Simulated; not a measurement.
AlNHO: results and run times by method

AlNHO (SMILES [NH-][Al+][O-]) has 4 atoms, and is taken here with a charge of −1 and with spin multiplicity 1. A run at the CCSD(T)/def2-TZVPPD level (142 basis functions) took 9.0 s, on 2 threads of an Arm Neoverse V2. Every run below took under ten seconds.

Neighbour distances: Al–O 1.63 Å, Al–N 1.71 Å, N–H 1.01 Å. Single points, run with an electronic-structure code. Each one ran with 2 threads of an Arm Neoverse V2.

Method   Basis                        Energy (hartree)  Correlation energy (hartree)  HOMO–LUMO gap (eV)  Wall time  Notes
PBE0     def2-TZVPD (129 functions)   −372.85358        –                             4.14                1.3 s      also forces
CCSD(T)  def2-TZVPPD (142 functions)  −372.45595        −0.57974                      –                   9.0 s      7 frozen orbitals

No cost ratio is given, since the runs differ in settings.

Another geometry was used too. Neighbour distances: Al–O 1.60 Å, Al–N 1.73 Å, N–H 1.02 Å. Single point, computed with an electronic-structure code. Settings: def2-SVPD (75 functions); no search from other starts. r²SCAN-D4 took 0.82 s on 2 threads of an Arm Neoverse V2. Result: energy −372.78900 hartree.

The CCSD(T)/def2-TZVPPD run was launched with:
    dft run input.yaml --threads 2 --pin off --max-ram 4350MiB --events-out events.jsonl --progress --plain --runs-dir runs

Times are wall-clock times, each measured once on a host shared with other jobs, which makes it rough. The times of the program are those of a development build of December 2026. Unless noted, its times include a search for a lower state from other starts. The results hold for the settings shown, and need not be converged.
